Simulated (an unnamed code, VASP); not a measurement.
# BaCuBi at 2 levels of theory: results, times and hardware

The system is a crystal of composition BaCuBi. A run at the HSE06 level (6 atoms, 3×3×1 k mesh) finished in 20 min in VASP, with 4 MPI ranks on an Intel Xeon Platinum 8488C (Sapphire Rapids).

Cell: 6 atoms, space group P6_3/mmc, edges of 4.731, 4.731 and 9.447 Å, angles of 90°, 90° and 120°, 30.51 Å³ per atom. Single point with forces, stress and populations, run with VASP 6.6.1. Settings: plane waves to 520 eV with PAW (Ba_sv, Bi_d, Cu); a 3×3×1 k mesh; spin-polarised. HSE06 took 20 min with 4 MPI ranks on an Intel Xeon Platinum 8488C (Sapphire Rapids). Result: pressure 1.1 GPa.

The time of HSE06 includes a first step with PBE, which took 40 s.

Starting cell: 6 atoms, space group P6_3/mmc, edges of 4.724, 4.724 and 9.434 Å, angles of 90°, 90° and 120°, 30.39 Å³ per atom. Relaxation of cell and atoms, computed with the unnamed code. Further output: DOS, Bader charges, populations and fields on a grid. Settings: plane waves to 420 eV with PAW; an 8×8×4 k mesh; no spin polarisation; started from an earlier run; PBE. Result: relaxed volume 31.49 Å³/atom, no gap.

Each step of the HSE06 run was launched with `mpirun -np 4 vasp_std > vasp.out`.

Each time is the wall time of a single run on a host shared with other jobs, which makes it rough. The results hold for the settings shown, and need not be converged.
